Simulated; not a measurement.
# Si2SbH2Cl: results and run times by method

Si2SbH2Cl (SMILES Cl[SiH+][SiH-]#[Sb]) has 6 atoms, and is taken here as neutral and with spin multiplicity 1. A run at the r²SCAN-D4/def2-SVP level (90 basis functions) took 9.9 s, on 1 thread of an AMD EPYC (Zen 3). Every run below took under a minute.

Neighbour distances: Si–Sb 2.39 Å, Si–Cl 2.05 Å, Si–Si 2.23 Å, Si–H 1.48 to 1.49 Å. Single points, run with an electronic-structure code. Each one ran with 1 thread of an AMD EPYC (Zen 3).
- r²SCAN-D4 (def2-SVP, 90 functions; no search from other starts; core potential): 9.9 s; energy −1280.28395 hartree
- HF (STO-3G, 56 functions): 5.7 s; energy −7278.21214 hartree

No ratio is drawn from the two times, since the runs differ in settings.

The r²SCAN-D4/def2-SVP run was launched with `dft run input.yaml --threads 1 --pin off --max-ram 2610MiB --events-out events.jsonl --progress --plain --runs-dir runs`.

Times are wall-clock times, each measured once on a host shared with other jobs, which makes it rough. The program was a development build of December 2026, and later builds may differ in speed. Unless noted, its times include a search for a lower state from other starts. The results hold for the settings shown, and need not be converged.
